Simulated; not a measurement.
# The cost of calculations on CuAlGeH3F

CuAlGeH3F (SMILES [F][Al+][Cu-][GeH3]) has 7 atoms, and is taken here as neutral and with spin multiplicity 1. A run at the CCSD(T)/def2-SVP level (110 basis functions) needed 18 s, on 2 threads of an Intel Xeon Platinum 8488C (Sapphire Rapids). Every run below took under a minute.

Neighbour distances: Cu–Ge 2.36 Å, Cu–Al 2.35 Å, Al–F 1.66 Å, Ge–H 1.56 Å. Single points, computed with an electronic-structure code. Each one ran with 2 threads of an Intel Xeon Platinum 8488C (Sapphire Rapids).
- PBE0 (def2-TZVPD, 212 functions; also forces): 8.1 s; energy −4061.01781 hartree, HOMO–LUMO gap 3.87 eV, dipole 4.39 D
- MP2 (def2-TZVPP, 227 functions; 20 frozen orbitals): 8.7 s; energy −4058.98714 hartree, correlation energy −1.47162 hartree
- CCSD(T) (def2-SVP, 110 functions; 20 frozen orbitals): 18 s; energy −4057.70054 hartree, correlation energy −0.89468 hartree

No ratio to PBE0/def2-TZVPD is drawn for MP2/def2-TZVPP or CCSD(T)/def2-SVP, since the runs differ in settings.

Another geometry was used too. Neighbour distances: Cu–Ge 2.38 Å, Cu–Al 2.34 Å, Al–F 1.65 Å, Ge–H 1.50 to 1.51 Å. Single point, computed with an electronic-structure code. Settings: def2-SVP (110 functions); no search from other starts. r²SCAN-D4 took 1.8 s on 2 threads of an Intel Xeon Platinum 8488C (Sapphire Rapids). Result: energy −4060.92272 hartree, HOMO–LUMO gap 2.69 eV.

The CCSD(T)/def2-SVP run was launched with `dft run input.yaml --threads 2 --pin off --max-ram 4350MiB --events-out events.jsonl --progress --plain --runs-dir runs`.

Each time is the wall time of a single run on a shared host, where other jobs can slow it. The program was a development build of December 2026, and later builds may differ in speed. Unless noted, its times include a search for a lower state from other starts. The results hold for the settings shown, and need not be converged.
